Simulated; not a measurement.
# The cost of calculations on CH3FOS2

CH3FOS2 (SMILES O=S(F)CS) has 8 atoms, and is taken here as neutral and with spin multiplicity 1. A run at the r²SCAN-D4/def2-SVP level (93 basis functions) took 2.5 s, on 1 thread of an Arm Neoverse V2. Every run below took under ten seconds.

Neighbour distances include: S–F 1.69 Å, S–O 1.43 Å, C–S 1.81 to 1.87 Å, S–H 1.33 Å. Single points, computed with an electronic-structure code. Each one ran with 1 thread of an Arm Neoverse V2.

| Method | Basis | Energy (hartree) | Wall time | Notes |
| --- | --- | --- | --- | --- |
| r²SCAN-D4 | def2-SVP (93 functions) | −1010.73441 | 2.5 s | no search from other starts |
| HF | STO-3G (36 functions) | −997.16085 | 0.22 s |  |

No ratio is drawn from the two times, since the runs differ in settings.

The r²SCAN-D4/def2-SVP run was launched with `dft run input.yaml --threads 1 --pin off --max-ram 2610MiB --events-out events.jsonl --progress --plain --runs-dir runs`.

Times are wall-clock times, each measured once on a host shared with other jobs, which makes it rough. The times of the program are those of a development build of December 2026. Unless noted, its times include a search for a lower state from other starts. Results belong to these settings; their convergence is not shown here.
